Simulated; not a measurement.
Zr8CO15: results and run times by method

The system is a supercell of composition Zr8CO15. A run at the HSE06 level (24 atoms, 1×1×1 shifted k mesh) needed 18 s, on 8 threads of an Intel Xeon 6975P-C (Granite Rapids), building on an earlier run. Every run below took under a minute.

Cell: 24 atoms, edges of 7.511, 6.818 and 7.376 Å, angles of 63.8°, 65.7° and 61.7°, 12.02 Å³ per atom. Single points with forces, computed with an electronic-structure code. Settings: a 1×1×1 shifted k mesh; spin-polarised; total moment held. Each run used 8 threads of an Intel Xeon 6975P-C (Granite Rapids).

Method  Basis                         Gap (eV)  Largest force (eV/Å)  Net moment (μB)  Wall time  Notes
PBE     PAW (an earlier set), 550 eV  1.08      0.010                 2.00             2.4 s
r²SCAN  PAW (an earlier set), 500 eV  1.57      0.126                 2.00             4.1 s
HSE06   PAW (an earlier set), 420 eV  2.46      0.256                 2.00             18 s       started from an earlier run; also populations, field gradients and analysis of states

No ratio to PBE is drawn for r²SCAN or HSE06, since the runs differ in settings.

The HSE06 run was launched with:
    dft run input.yaml --threads 8 --pin off --max-ram 18841MiB --backend cpu --events-out ev --progress --plain --runs-dir out

Each time is the wall time of a single run on a shared host, where other jobs can slow it. The program was a development build of December 2026, and later builds may differ in speed. With spin, its times can include a search for a lower state. Gaps lie between the cell's highest filled and lowest empty level on the k mesh. The 1×1×1 mesh is coarse, and a denser one would cost more. Results belong to these settings; their convergence is not shown here.
